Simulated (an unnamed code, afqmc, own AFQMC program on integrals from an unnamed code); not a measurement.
# AlGeH3: results and run times by method

AlGeH3 has 5 atoms, and is taken here as neutral and with spin multiplicity 1.

Neighbour distances: Al–Ge 2.49 Å, Ge–H 1.57 to 1.67 Å. Single points, computed with the unnamed code.

| Method | Basis | Energy (hartree) | Correlation energy (hartree) | HOMO–LUMO gap (eV) | Dipole (D) | Wall time | Hardware | Notes |
| --- | --- | --- | --- | --- | --- | --- | --- | --- |
| PBE | cc-pVDZ (60 functions) | −2320.69652 | – | 3.47 | – | 1.3 s | 1 thread, AMD EPYC 7R13 (Zen 3) |  |
| r²SCAN | cc-pVDZ (60 functions) | −2321.10764 | – | – | 0.40 | 2.0 s | 1 thread, AMD EPYC 7R13 (Zen 3) | also forces |
| HF | cc-pVDZ (60 functions) | −2318.93526 | – | – | – | 1.9 s | 1 thread, AMD EPYC 7R13 (Zen 3) | unrestricted |
| B3LYP | cc-pVDZ (60 functions) | −2321.22321 | – | – | – | 1.3 s | 1 thread, AMD EPYC 7R13 (Zen 3) |  |
| PBE0 | cc-pVDZ (60 functions) | −2320.77331 | – | 5.03 | 0.43 | 1.6 s | 1 thread, AMD EPYC 7R13 (Zen 3) | also forces |
| r²SCANh | cc-pVDZ (60 functions) | −2321.09815 | – | – | – | 2.5 s | 1 thread, AMD EPYC 7R13 (Zen 3) |  |
| B2PLYP | cc-pVDZ (60 functions) | −2320.60401 | – | – | – | 2.2 s | 1 thread, AMD EPYC 7R13 (Zen 3) | 19 frozen orbitals |
| RPA@PBE | cc-pVDZ (60 functions) | −2319.24026 | −0.33379 | – | – | 1.5 s | 1 thread, AMD EPYC 7R13 (Zen 3) | 19 frozen orbitals |
| CCSD(T) | cc-pVDZ (60 functions) | −2319.14201 | −0.20675 | – | – | 2.2 s | 1 thread, AMD EPYC 7R13 (Zen 3) | 19 frozen orbitals; also forces |
| CCSD(T) | def2-QZVPP (249 functions) | −2319.27267 | −0.24991 | – | – | 5.5 s | 1 × NVIDIA H100 + 1 thread, AMD EPYC 7R13 (Zen 3) | 19 frozen orbitals |
| BCCD(T) | cc-pVDZ (60 functions) | −2319.14206 | −0.20680 | – | – | 1.4 s | 1 thread, AMD EPYC 7R13 (Zen 3) | 19 frozen orbitals |
| CCSDT(Q) | cc-pVDZ (60 functions) | −2319.14372 | −0.20845 | – | – | 6.5 s | 1 thread, AMD EPYC 7R13 (Zen 3) | 19 frozen orbitals |
| CCSDTQ | cc-pVDZ (60 functions) | −2319.14375 | −0.20849 | – | – | 9.0 s | 1 × NVIDIA H100 + 2 threads, AMD EPYC 7R13 (Zen 3) | 19 frozen orbitals |

With matching settings and hardware, RPA@PBE/cc-pVDZ took about 1.1 times as long as B3LYP/cc-pVDZ, BCCD(T)/cc-pVDZ about 1.1 times and CCSDT(Q)/cc-pVDZ about 4.9 times. No ratio to B3LYP/cc-pVDZ is drawn for the other higher levels, because of different hardware or settings or possibly different loads on the hosts. CCSDTQ/cc-pVDZ lies 1.74 millihartree below CCSD(T)/cc-pVDZ. A busy host probably lengthened the run of CCSDTQ/cc-pVDZ.

The geometry is the same as above. Single point, computed with afqmc (an in-house AFQMC program). Settings: cc-pVTZ (119 functions); 10 correlated electrons; integrals made beforehand. AFQMC/HF (phaseless, with the HF trial state; statistical error 1.23 millihartree) result: energy −2319.25960 hartree.

The AFQMC/HF/cc-pVTZ run was launched with `afqmc ham --method phaseless --trial hf --walkers 1000 --populations 20 --least-time 40 --time-step 0.005 --steps-per-block 20 --equilibration-blocks 112 --max-blocks 4000 --target-error 0.0009500000000000001 --factor-cut 1e-05 --seed 9046 --taylor-order 6`.

Each time is the wall time of a single run on a host shared with other jobs, which makes it rough. Other jobs may have used the GPU too. The unnamed code was a development build of December 2026, and later builds may differ in speed. Unless noted, its times include a search for a lower state from other starts. Results belong to these settings; their convergence is not shown here.
